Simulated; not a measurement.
# C3H2N: results and run times by method

C3H2N (SMILES C=C=C=[N-]) has 6 atoms, and is taken here with a charge of −1 and with spin multiplicity 3, which need not be its ground state. A run at the PBE0/def2-TZVPD level (166 basis functions) needed 18 s, on 1 thread of an Intel Xeon at 2.5 GHz (Skylake/Cascade Lake).

Neighbour distances: C–N 1.18 Å, C–C 1.35 to 1.40 Å, C–H 1.10 to 1.11 Å. Single point, computed with an electronic-structure code. Settings: def2-TZVPD (166 functions); unrestricted. PBE0 took 18 s on 1 thread of an Intel Xeon at 2.5 GHz (Skylake/Cascade Lake). Result: energy −169.99536 hartree.

Another geometry was used too. Neighbour distances: C–N 1.18 Å, C–C 1.32 to 1.35 Å, C–H 1.10 to 1.11 Å. Single point, computed with an electronic-structure code. Settings: def2-SVPD (96 functions); unrestricted; no search from other starts. r²SCAN-D4 took 6.3 s on 1 thread of an Intel Xeon at 2.5 GHz (Skylake/Cascade Lake). Result: energy −169.92452 hartree.

The PBE0/def2-TZVPD run was launched with `dft run input.yaml --threads 1 --pin off --max-ram 2610MiB --events-out events.jsonl --progress --plain --runs-dir runs`.

Each time is the wall time of a single run on a shared host, where other jobs can slow it. The program was a development build of December 2026, and later builds may differ in speed. Unless noted, its times include a search for a lower state from other starts. The results hold for the settings shown, and need not be converged.
